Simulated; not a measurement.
# The cost of calculations on La2Au

The system is a crystal of composition La2Au. A relaxation of the atoms at the r²SCAN+U level (3 atoms, 9×9×9 k mesh) finished in 44 s, on 2 threads of an Intel Xeon 6975P-C (Granite Rapids), building on an earlier run. Every run below took under five minutes.

Starting cell: 3 atoms, space group I4/mmm, edges of 3.658, 3.658 and 7.061 Å, angles of 75°, 75° and 90°, 29.31 Å³ per atom. Relaxation of the atoms, run with an electronic-structure code. Further output: DOS, Bader charges, populations and fields on a grid. Settings: plane waves to 500 eV with PAW; a 9×9×9 k mesh; no spin polarisation; started from an earlier run. r²SCAN+U (U = 2.71 eV on Au) took 44 s on 2 threads of an Intel Xeon 6975P-C (Granite Rapids). Result: no gap.

Starting cell: 3 atoms, space group I4/mmm, edges of 6.645 Å, angles of 146.2°, 146.2° and 48.6°, 30.19 Å³ per atom. Relaxation of cell and atoms, computed with an electronic-structure code. Settings: plane waves to 420 eV with PAW; a 16×16×16 k mesh; no spin polarisation. PBE took 3.1 min on 1 thread of an Intel Xeon 6975P-C (Granite Rapids). Result: relaxed volume 31.05 Å³/atom, no gap.

The r²SCAN+U run was launched with `dft run input.yaml --threads 2 --pin off --max-ram 3584MiB --backend cpu --events-out ev --progress --plain --runs-dir out`.

Each time is the wall time of a single run on a shared host, where other jobs can slow it. The times of the program are those of a development build of December 2026. The results hold for the settings shown, and need not be converged.
